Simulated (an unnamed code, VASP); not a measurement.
# Timings for Zr4Sb: PBE and r²SCAN

The system is a crystal of composition Zr4Sb. A run at the r²SCAN level (5 atoms, 8×8×8 k mesh) finished in 17 min in VASP, with 1 MPI rank on an Intel Xeon.

Starting cell: 5 atoms, space group I4/mmm, edges of 5.180 Å, angles of 105.7°, 105.7° and 117.4°, 21.09 Å³ per atom. Relaxation of cell and atoms, run with the unnamed code. Settings: plane waves to 420 eV with PAW; a 4×4×4 k mesh; no spin polarisation; PBE. Result: relaxed volume 23.55 Å³/atom, no gap.

Another cell: 5 atoms, space group I4/mmm, edges of 5.514 Å, angles of 101°, 101° and 128.1°, 23.72 Å³ per atom. Single point with forces and stress, run with VASP 6.6.1. Settings: plane waves to 550 eV with PAW (Sb, Zr_sv); an 8×8×8 k mesh; no spin polarisation. r²SCAN took 17 min with 1 MPI rank on an Intel Xeon. Result: no gap, pressure −0.8 GPa.

The time of r²SCAN includes a first step with PBE, which took 5.1 min.

Each step of the r²SCAN run was launched with `mpirun -np 1 vasp_std > vasp.out`.

Each time is the wall time of a single run on a host shared with other jobs, which makes it rough. The results hold for the settings shown, and need not be converged.
